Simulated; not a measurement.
# Timings for CH4Cl3HfN: PBEsol and PBE0

CH4Cl3HfN has 10 atoms, and is taken here as neutral and with spin multiplicity 3, which need not be its ground state. A run at the PBE0/def2-SVPD level (188 basis functions) took 28 s, on 2 threads of an Arm Neoverse V2. Every run below took under five minutes.

Neighbour distances include: Hf–Cl 2.35 Å, Hf–N 1.99 Å, Hf–C 3.07 Å, C–N 1.45 Å. Single point, run with an electronic-structure code. Settings: def2-SVPD (188 functions); unrestricted; core potential. PBE0 took 28 s on 2 threads of an Arm Neoverse V2. Result: energy −1522.94909 hartree.

Another geometry was used too. Neighbour distances include: Hf–Cl 2.34 to 2.35 Å, Hf–N 1.99 Å, Hf–C 3.07 Å, C–N 1.45 Å. Single point with forces, run with an electronic-structure code. Settings: x2c-TZVPPall (341 functions); unrestricted. PBEsol took 71 s on 4 threads of an Intel Xeon Platinum 8259CL (Cascade Lake). Result: energy −16552.73211 hartree, dipole 5.89 D.

The PBE0/def2-SVPD run was launched with `dft run input.yaml --threads 2 --pin off --max-ram 6090MiB --events-out events.jsonl --progress --plain --runs-dir runs`.

Times are wall-clock times, each measured once on a shared host, where other jobs can slow it. The times of the program are those of a development build of December 2026. Unless noted, its times include a search for a lower state from other starts. The results hold for the settings shown, and need not be converged.
